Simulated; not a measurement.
# How long does HSE06 take for CdSi23O48?

The system is a supercell of composition CdSi23O48. A run at the HSE06 level (72 atoms, 1×1×1 shifted k mesh) took 14 s, on one NVIDIA GB200 GPU and 8 threads of an Arm Neoverse V2. Every run below took under five minutes.

Cell: 72 atoms, edges of 9.902, 9.902 and 10.886 Å, angles of 90°, 90° and 120°, 12.84 Å³ per atom. Single points with forces, populations and analysis of states, run with an electronic-structure code. Settings: a 1×1×1 shifted k mesh; no spin polarisation; symmetry off. Hardware for each run: one NVIDIA GB200 GPU and 8 threads of an Arm Neoverse V2.
- r²SCAN (plane waves to 500 eV with PAW): 3.5 s; gap 0.17 eV, largest force 0.293 eV/Å
- HSE06 (plane waves to 420 eV with PAW): 14 s; gap 0.93 eV, largest force 0.391 eV/Å

No cost ratio is given, since the runs differ in settings.

Starting cell: 72 atoms, edges of 9.902, 9.902 and 10.886 Å, angles of 90°, 90° and 120°, 12.84 Å³ per atom. Its atoms' positions may differ from those above. Relaxation of the atoms, run with an electronic-structure code. Further output: populations and analysis of states. Settings: plane waves to 420 eV with PAW; a 1×1×1 shifted k mesh; spin-polarised; symmetry off. HSE06 took 3.0 min on one NVIDIA GB200 GPU and 8 threads of an Arm Neoverse V2. Result: gap 1.51 eV, net moment 2.00 μB.

The HSE06 (single point) run was launched with `dft run in.yaml --threads 8 --pin off --max-ram 118750MiB --runs-dir r --events-out ev --progress --plain --backend cuda --devices 0, --max-vram 170GiB`.

Times are wall-clock times, each measured once on a shared host, where other jobs can slow it. Other jobs may have used the GPU too. The times of the program are those of a development build of December 2026. With spin, its times can include a search for a lower state. Gaps lie between the cell's highest filled and lowest empty level on the k mesh. The 1×1×1 mesh is coarse, and a denser one would cost more. The results hold for the settings shown, and need not be converged.
